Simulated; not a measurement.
# What HF and r²SCAN cost for C5H4F2Se

C5H4F2Se (SMILES Cc1cc(F)[se]c1F) has 12 atoms, and is taken here as neutral and with spin multiplicity 1. A run at the r²SCAN-D4/def2-SVP level (150 basis functions) finished in 2.2 s, on 4 threads of an Arm Neoverse V2. Every run below took under ten seconds.

Neighbour distances: C–Se 1.87 to 1.88 Å, C–F 1.33 to 1.34 Å, C–C 1.35 to 1.49 Å, C–H 1.08 to 1.09 Å. Single points, run with an electronic-structure code. Each one ran with 4 threads of an Arm Neoverse V2.

| Method | Basis | Energy (hartree) | Wall time | Notes |
| --- | --- | --- | --- | --- |
| r²SCAN-D4 | def2-SVP (150 functions) | −2793.34806 | 2.2 s | no search from other starts |
| HF | STO-3G (57 functions) | −2758.96058 | 0.24 s |  |

No cost ratio is given, since the runs differ in settings.

The r²SCAN-D4/def2-SVP run was launched with `dft run input.yaml --threads 4 --pin off --max-ram 7830MiB --events-out events.jsonl --progress --plain --runs-dir runs`.

Each time is the wall time of a single run on a host shared with other jobs, which makes it rough. The program was a development build of December 2026, and later builds may differ in speed. Unless noted, its times include a search for a lower state from other starts. Results belong to these settings; their convergence is not shown here.
